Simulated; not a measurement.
Timings for YSn7O16: PBE, HSE06 and more

The system is a supercell of composition YSn7O16. A run at the HSE06 level (24 atoms, 1×1×1 shifted k mesh) needed 36 s, on 8 threads of an Intel Xeon Platinum 8375C (Ice Lake), building on an earlier run. Every run below took under a minute.

Cell: 24 atoms, edges of 6.827, 6.827 and 6.476 Å, angles of 90°, 12.58 Å³ per atom. Single points with forces, computed with an electronic-structure code. Settings: a 1×1×1 shifted k mesh; spin-polarised; total moment held. Each run used 8 threads of an Intel Xeon Platinum 8375C (Ice Lake).

Method  Basis                         Gap (eV)  Largest force (eV/Å)  Net moment (μB)  Wall time  Notes
LDA     PAW (an earlier set), 420 eV  0.18      0.246                 1.00             4.0 s
PBE     PAW (an earlier set), 550 eV  0.22      0.020                 1.00             4.8 s
r²SCAN  PAW (an earlier set), 500 eV  0.32      0.364                 1.00             8.7 s
HSE06   PAW (an earlier set), 420 eV  0.86      0.393                 1.00             36 s       started from an earlier run; also populations, field gradients and analysis of states

No ratio to PBE is drawn for r²SCAN or HSE06, since the runs differ in settings. From LDA to HSE06 the gap goes from 0.18 to 0.86 eV. At one k point in this cell, the results of HSE06 may be off.

The HSE06 run was launched with:
    dft run input.yaml --threads 8 --pin off --max-ram 19783MiB --backend cpu --events-out ev --progress --plain --runs-dir out

Times are wall-clock times, each measured once on a shared host, where other jobs can slow it. The program was a development build of December 2026, and later builds may differ in speed. With spin, its times can include a search for a lower state. Gaps lie between the cell's highest filled and lowest empty level on the k mesh. The 1×1×1 mesh is coarse, and a denser one would cost more. The results hold for the settings shown, and need not be converged.
